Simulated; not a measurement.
# How long does r²SCAN take for C5H6F2O2?

C5H6F2O2 (SMILES O=CC1COCC1(F)F) has 15 atoms, and is taken here as neutral and with spin multiplicity 1. A run at the r²SCAN-D4/def2-SVP level (156 basis functions) finished in 2.3 s, on 4 threads of an Arm Neoverse V1. Every run below took under ten seconds.

Neighbour distances: C–F 1.36 Å, C–O 1.19 to 1.41 Å, C–C 1.51 to 1.54 Å, C–H 1.09 to 1.10 Å. Single points, run with an electronic-structure code. Each one ran with 4 threads of an Arm Neoverse V1.

| Method | Basis | Energy (hartree) | Wall time | Notes |
| --- | --- | --- | --- | --- |
| r²SCAN-D4 | def2-SVP (156 functions) | −543.56924 | 2.3 s | no search from other starts |
| HF | STO-3G (51 functions) | −534.28013 | 0.26 s |  |

No cost ratio is given, since the runs differ in settings.

The r²SCAN-D4/def2-SVP run was launched with `dft run input.yaml --threads 4 --pin off --max-ram 7830MiB --events-out events.jsonl --progress --plain --runs-dir runs`.

Times are wall-clock times, each measured once on a host shared with other jobs, which makes it rough. The times of the program are those of a development build of December 2026. Unless noted, its times include a search for a lower state from other starts. Results belong to these settings; their convergence is not shown here.
